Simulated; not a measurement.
# Nb2Pd at 2 levels of theory: results, times and hardware

The system is a crystal of composition Nb2Pd. A relaxation of cell and atoms at the r²SCAN level (6 atoms, 6×6×6 k mesh) took 2.4 min, on 1 thread of an Arm Neoverse V1.

Starting cell: 6 atoms, space group I4/mcm, edges of 5.023 Å, angles of 103.6°, 103.6° and 122.1°, 15.66 Å³ per atom. Relaxation of cell and atoms, run with an electronic-structure code. Settings: plane waves to 500 eV with PAW; a 6×6×6 k mesh; no spin polarisation. r²SCAN took 2.4 min on 1 thread of an Arm Neoverse V1. Result: relaxed volume 17.44 Å³/atom, no gap.

Starting cell: 6 atoms, space group I4/mcm, edges of 4.998 Å, angles of 103.5°, 103.5° and 122.2°, 15.42 Å³ per atom. Relaxation of cell and atoms, computed with an electronic-structure code. Settings: plane waves to 420 eV with PAW; a 6×6×6 k mesh; no spin polarisation. PBEsol took 20 s on 1 thread of an Intel Xeon 6975P-C (Granite Rapids). Result: relaxed volume 17.05 Å³/atom, no gap.

The r²SCAN run was launched with `dft run input.yaml --threads 1 --pin off --max-ram 2560MiB --backend cpu --events-out ev --progress --plain --runs-dir out`.

Each time is the wall time of a single run on a shared host, where other jobs can slow it. The program was a development build of December 2026, and later builds may differ in speed. The results hold for the settings shown, and need not be converged.
